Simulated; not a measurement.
The cost of calculations on C4H14InN

C4H14InN has 20 atoms, and is taken here as neutral and with spin multiplicity 3, which need not be its ground state. A run at the PBE0-D4/def2-TZVP level (289 basis functions) needed 19 s, on one NVIDIA H100 GPU and 2 threads of an AMD EPYC 7R13 (Zen 3). Every run below took under a minute.

Neighbour distances include: In–N 2.41 Å, C–N 1.47 to 1.48 Å, C–C 1.52 Å, In–H 1.74 Å. Single points, run with an electronic-structure code. Settings: def2-TZVP (289 functions); unrestricted; no search from other starts; core potential. Each one ran with one NVIDIA H100 GPU and 2 threads of an AMD EPYC 7R13 (Zen 3).

Method     Energy (hartree)  Wall time  Notes
PBE-D4     −405.29121        11 s       started from an earlier run
r²SCAN-D4  −405.51616        18 s       started from an earlier run
PBE0-D4    −405.31758        19 s

No ratio to PBE-D4 is drawn for r²SCAN-D4 or PBE0-D4, because of different settings or a start from an earlier run.

The PBE0-D4 run was launched with:
    dft run in.yaml --threads 2 --pin off --events-out ev --progress --plain --max-ram 32768MiB --backend cuda --devices 0, --max-vram 18GiB

Each time is the wall time of a single run on a host shared with other jobs, which makes it rough. Other jobs may have used the GPU too. The program was a development build of December 2026, and later builds may differ in speed. The results hold for the settings shown, and need not be converged.
